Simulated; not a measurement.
# C5H7NO2 at 2 levels of theory: results, times and hardware

C5H7NO2 (SMILES C=CC(O)=CC(N)=O) has 15 atoms, and is taken here as neutral and with spin multiplicity 3, which need not be its ground state. A run at the PBE0/def2-SVPD level (222 basis functions) needed 39 s, on 2 threads of an Intel Xeon at 2.5 GHz (Skylake/Cascade Lake).

Neighbour distances include: C–O 1.25 to 1.32 Å, C–N 1.36 Å, C–C 1.34 to 1.47 Å, O–H 1.01 Å. Single point, run with an electronic-structure code. Settings: def2-SVPD (222 functions); unrestricted. PBE0 took 39 s on 2 threads of an Intel Xeon at 2.5 GHz (Skylake/Cascade Lake). Result: energy −399.12470 hartree.

Another geometry was used too. Neighbour distances include: C–O 1.23 to 1.33 Å, C–N 1.35 Å, C–C 1.33 to 1.46 Å, O–H 1.00 Å. Single point, computed with an electronic-structure code. Settings: def2-SVP (147 functions); unrestricted; no search from other starts. r²SCAN-D4 took 14 s on 2 threads of an Intel Xeon at 2.5 GHz (Skylake/Cascade Lake). Result: energy −399.33064 hartree.

The PBE0/def2-SVPD run was launched with `dft run input.yaml --threads 2 --pin off --max-ram 5220MiB --events-out events.jsonl --progress --plain --runs-dir runs`.

Times are wall-clock times, each measured once on a shared host, where other jobs can slow it. The times of the program are those of a development build of December 2026. Unless noted, its times include a search for a lower state from other starts. Results belong to these settings; their convergence is not shown here.
